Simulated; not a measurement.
The cost of calculations on CH2SSiSn

CH2SSiSn has 6 atoms, and is taken here as neutral and with spin multiplicity 1. A run at the r²SCAN-D4/def2-SVP level (86 basis functions) took 4.5 s, on 1 thread of an Intel Xeon at 2.5 GHz (Skylake/Cascade Lake). Every run below took under ten seconds.

Neighbour distances include: Sn–C 2.20 Å, Si–S 1.99 Å, Si–C 1.76 Å, Sn–H 1.83 Å. Single points, run with an electronic-structure code. Hardware for each run: 1 thread of an Intel Xeon at 2.5 GHz (Skylake/Cascade Lake).

Method     Basis                    Energy (hartree)  Wall time  Notes
r²SCAN-D4  def2-SVP (86 functions)  −940.99652        4.5 s      no search from other starts; core potential
HF         STO-3G (52 functions)    −6680.45981       3.9 s

No cost ratio is given, since the runs differ in settings. A busy host probably lengthened the run of HF/STO-3G.

The r²SCAN-D4/def2-SVP run was launched with:
    dft run input.yaml --threads 1 --pin off --max-ram 2610MiB --events-out events.jsonl --progress --plain --runs-dir runs

Each time is the wall time of a single run on a host shared with other jobs, which makes it rough. The times of the program are those of a development build of December 2026. Unless noted, its times include a search for a lower state from other starts. Results belong to these settings; their convergence is not shown here.
